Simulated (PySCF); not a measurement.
# C9H5ClOS at 2 levels of theory: results, times and hardware

C9H5ClOS (SMILES O=Cc1csc2ccc(Cl)cc12) has 17 atoms, and is taken here as neutral and with spin multiplicity 1. A run at the PBE0/def2-SVP level (201 basis functions) took 21 s in PySCF, on 1 thread of an Arm Neoverse V1. Every run below took under five minutes.

Neighbour distances include: C–Cl 1.73 Å, C–S 1.71 to 1.75 Å, C–O 1.21 Å, C–C 1.37 to 1.46 Å. NMR calculation, run with PySCF 2.14.0 (with in-house routines). Settings: pcSseg-1 (243 functions); density fitting; continuum solvent, dichloromethane. B97-2 took 59 s on 1 thread of an Arm Neoverse V1. Result: mean C shielding 43.1 ppm, mean H shielding 22.91 ppm, HOMO–LUMO gap 4.75 eV.

The geometry is the same as above. Single point, run with PySCF 2.14.0 (with in-house routines). Settings: def2-SVP (201 functions); density fitting; continuum solvent, dichloromethane. PBE0 took 21 s on 1 thread of an Arm Neoverse V1. Result: energy −1278.24785 hartree, HOMO–LUMO gap 5.02 eV, dipole 5.33 D.

Each time is the wall time of a single run on a shared host, where other jobs can slow it. Results belong to these settings; their convergence is not shown here.
